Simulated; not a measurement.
# Timings for C4H5FO3S: HF and r²SCAN

C4H5FO3S (SMILES OC(O)=COC(S)=CF) has 14 atoms, and is taken here as neutral and with spin multiplicity 1. A run at the r²SCAN-D4/def2-SVP level (155 basis functions) needed 5.1 s, on 2 threads of an Arm Neoverse V2.

Neighbour distances include: C–S 1.77 Å, C–F 1.35 Å, C–O 1.34 to 1.40 Å, C–C 1.33 Å. Single points, run with an electronic-structure code. Each one ran with 2 threads of an Arm Neoverse V2.

| Method | Basis | Energy (hartree) | HOMO–LUMO gap (eV) | Wall time | Notes |
| --- | --- | --- | --- | --- | --- |
| r²SCAN-D4 | def2-SVP (155 functions) | −878.31185 | 4.87 | 5.1 s | no search from other starts |
| HF | STO-3G (54 functions) | −865.17116 | – | 0.38 s |  |

No cost ratio is given, since the runs differ in settings.

The r²SCAN-D4/def2-SVP run was launched with `dft run input.yaml --threads 2 --pin off --max-ram 5220MiB --events-out events.jsonl --progress --plain --runs-dir runs`.

Each time is the wall time of a single run on a host shared with other jobs, which makes it rough. The program was a development build of December 2026, and later builds may differ in speed. Unless noted, its times include a search for a lower state from other starts. Results belong to these settings; their convergence is not shown here.
